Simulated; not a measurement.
# RhS at 3 levels of theory: results, times and hardware

The system is a crystal of composition RhS. A run at the r²SCAN level (2 atoms, 12×12×12 k mesh) finished in 1.4 s, on 2 threads of an AMD EPYC 9R45 (Zen 5). Every run below took under ten seconds.

Cell: 2 atoms, space group Fm-3m, edges of 3.488 Å, angles of 60°, 15.00 Å³ per atom. Single points with forces, stress and populations, run with an electronic-structure code. Settings: a 12×12×12 k mesh; no spin polarisation. Hardware for each run: 2 threads of an AMD EPYC 9R45 (Zen 5).

| Method | Basis | Gap (eV) | Pressure (GPa) | Wall time | Notes |
| --- | --- | --- | --- | --- | --- |
| LDA | PAW, 420 eV | none | −10.9 | 0.64 s |  |
| PBEsol | PAW, 420 eV | none | −7.3 | 0.64 s |  |
| r²SCAN | PAW, 500 eV | none | −1.8 | 1.4 s | also fields on a grid |

No ratio to LDA is drawn for r²SCAN, since the runs differ in settings.

The r²SCAN run was launched with `dft run input.yaml --threads 2 --pin off --max-ram 2662MiB --backend cpu --events-out ev --progress --plain --runs-dir out`.

Times are wall-clock times, each measured once on a host shared with other jobs, which makes it rough. The program was a development build of December 2026, and later builds may differ in speed. Results belong to these settings; their convergence is not shown here.
